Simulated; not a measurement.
# The cost of calculations on C4H9NO2

C4H9NO2 (SMILES COC1CC(N)O1) has 16 atoms, and is taken here as neutral and with spin multiplicity 3, which need not be its ground state. A run at the PBE0/def2-SVPD level (218 basis functions) needed 27 s, on 2 threads of an Intel Xeon Platinum 8488C (Sapphire Rapids). Every run below took under a minute.

Neighbour distances include: C–O 1.39 to 1.48 Å, C–N 1.41 Å, C–C 1.52 to 1.54 Å, N–H 1.02 Å. Single point, run with an electronic-structure code. Settings: def2-SVPD (218 functions); unrestricted. PBE0 took 27 s on 2 threads of an Intel Xeon Platinum 8488C (Sapphire Rapids). Result: energy −362.11087 hartree.

Another geometry was used too. Neighbour distances include: C–O 1.39 to 1.45 Å, C–N 1.42 Å, C–C 1.53 Å, N–H 1.01 Å. Single point, computed with an electronic-structure code. Settings: def2-SVP (143 functions); unrestricted; no search from other starts. r²SCAN-D4 took 4.5 s on 2 threads of an Intel Xeon Platinum 8488C (Sapphire Rapids). Result: energy −362.27210 hartree.

The PBE0/def2-SVPD run was launched with `dft run input.yaml --threads 2 --pin off --max-ram 5220MiB --events-out events.jsonl --progress --plain --runs-dir runs`.

Each time is the wall time of a single run on a shared host, where other jobs can slow it. The program was a development build of December 2026, and later builds may differ in speed. Unless noted, its times include a search for a lower state from other starts. Results belong to these settings; their convergence is not shown here.
